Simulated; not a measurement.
# How long does r²SCAN take for Hg3In4?

The system is a slab of composition Hg3In4. A run at the r²SCAN level (7 atoms, 12×12×1 k mesh) finished in 63 s, on 2 threads of an Arm Neoverse V1.

Cell: 7 atoms, edges of 3.628, 3.628 and 27.967 Å, angles of 90°, 90° and 120°. Single points with forces and stress, run with an electronic-structure code. Settings: no spin polarisation. Each one ran with 2 threads of an Arm Neoverse V1.
- PBEsol (plane waves to 420 eV with PAW; 12×12×3 mesh): 51 s; no gap, largest force 0.235 eV/Å
- r²SCAN (plane waves to 500 eV with PAW; 12×12×1 mesh; also fields on a grid): 63 s; no gap, largest force 0.353 eV/Å

No ratio is drawn from the two times, since the runs differ in settings.

The r²SCAN run was launched with `dft run input.yaml --threads 2 --pin off --max-ram 5632MiB --backend cpu --events-out ev --progress --plain --runs-dir out`.

Each time is the wall time of a single run on a shared host, where other jobs can slow it. The program was a development build of December 2026, and later builds may differ in speed. Results belong to these settings; their convergence is not shown here.
